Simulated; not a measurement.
# The cost of calculations on CoSi6

CoSi6 has 7 atoms, and is taken here with a charge of −1 and with spin multiplicity 3, which need not be its ground state. A run at the PBE0-D4/def2-TZVPD level (306 basis functions) finished in 78 s, on 4 threads of an Arm Neoverse V1. Every run below took under five minutes.

Neighbour distances: Co–Si 2.14 to 2.79 Å, Si–Si 2.38 to 2.61 Å. Single points, run with an electronic-structure code. Settings: def2-TZVPD (306 functions); unrestricted; no search from other starts. Hardware for each run: 4 threads of an Arm Neoverse V1.

| Method | Energy (hartree) | Wall time | Notes |
| --- | --- | --- | --- |
| PBE-D4 | −3118.82807 | 20 s | started from an earlier run |
| r²SCAN-D4 | −3119.71083 | 1.9 min | started from an earlier run |
| PBE0-D4 | −3118.90742 | 78 s |  |

No ratio to PBE-D4 is drawn for r²SCAN-D4 or PBE0-D4, because of different settings or a start from an earlier run. ⟨S²⟩ of the unrestricted determinant reaches 2.44, against 2.00 for a pure spin state.

The PBE0-D4 run was launched with `dft run in.yaml --threads 4 --pin off --events-out ev --progress --plain --max-ram 4787MiB`.

Each time is the wall time of a single run on a shared host, where other jobs can slow it. The program was a development build of December 2026, and later builds may differ in speed. The results hold for the settings shown, and need not be converged.
